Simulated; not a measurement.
# C2H5BBe at 2 levels of theory: results, times and hardware

C2H5BBe has 9 atoms, and is taken here as neutral and with spin multiplicity 1. A run at the r²SCAN-D4/def2-SVP level (76 basis functions) needed 1.7 s, on 1 thread of an Arm Neoverse V2.

Neighbour distances include: C–C 1.37 Å, B–C 1.48 to 1.49 Å, Be–C 2.03 Å, C–H 1.07 Å. Single points, computed with an electronic-structure code. Each one ran with 1 thread of an Arm Neoverse V2.
- r²SCAN-D4 (def2-SVP, 76 functions; no search from other starts): 1.7 s; energy −118.51790 hartree
- HF (STO-3G, 25 functions): 0.12 s; energy −116.40040 hartree

No ratio is drawn from the two times, since the runs differ in settings.

The r²SCAN-D4/def2-SVP run was launched with `dft run input.yaml --threads 1 --pin off --max-ram 2610MiB --events-out events.jsonl --progress --plain --runs-dir runs`.

Times are wall-clock times, each measured once on a host shared with other jobs, which makes it rough. The program was a development build of December 2026, and later builds may differ in speed. Unless noted, its times include a search for a lower state from other starts. The results hold for the settings shown, and need not be converged.
